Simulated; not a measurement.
C10H10F4GeN2 at 8 levels of theory: results, times and hardware

C10H10F4GeN2 has 27 atoms, and is taken here as neutral and with spin multiplicity 1. A run at the CCSD(T)/def2-SVP level (306 basis functions) finished in 20 s, on one NVIDIA H100 GPU and 2 threads of an AMD EPYC 7R13 (Zen 3), building on an earlier run. Every run below took under a minute.

Neighbour distances include: Ge–F 1.80 Å, Ge–N 2.06 Å, C–N 1.35 Å, C–C 1.40 Å. Single points, computed with an electronic-structure code. Settings: no search from other starts. Each one ran with one NVIDIA H100 GPU and 2 threads of an AMD EPYC 7R13 (Zen 3).

Method     Basis                      Energy (hartree)  Correlation energy (hartree)  HOMO–LUMO gap (eV)  Dipole (D)  Wall time  Notes
PBE-D4     def2-TZVP (604 functions)  −2972.23196       –                             4.01                0.03        3.2 s      density fitting; started from an earlier run; also forces
r²SCAN-D4  def2-TZVP (604 functions)  −2973.08268       –                             4.63                0.03        5.5 s      density fitting; started from an earlier run; also forces
HF         6-31G (191 functions)      −2966.12475       –                             12.18               –           1.8 s
B3LYP-D4   6-31G (191 functions)      −2972.71134       –                             6.15                –           2.2 s
PBE0-D4    def2-TZVP (604 functions)  −2972.30839       –                             6.40                –           2.5 s      density fitting; started from an earlier run
MP2        def2-TZVP (604 functions)  −2970.27697       −3.21258                      –                   –           4.8 s      25 frozen orbitals; started from an earlier run
RPA@PBE    def2-TZVP (604 functions)  −2971.77146       −4.91128                      –                   –           6.5 s      25 frozen orbitals; started from an earlier run
CCSD(T)    def2-SVP (306 functions)   −2968.51077       −2.75558                      –                   –           20 s       25 frozen orbitals; started from an earlier run

No ratio to PBE-D4/def2-TZVP is drawn for the higher levels, because of different settings or a start from an earlier run.

The CCSD(T)/def2-SVP run was launched with:
    dft run in.yaml --threads 2 --pin off --events-out ev --progress --plain --max-ram 22528MiB --backend cuda --devices 0, --max-vram 18GiB

Times are wall-clock times, each measured once on a shared host, where other jobs can slow it. Other jobs may have used the GPU too. The times of the program are those of a development build of December 2026. The results hold for the settings shown, and need not be converged.
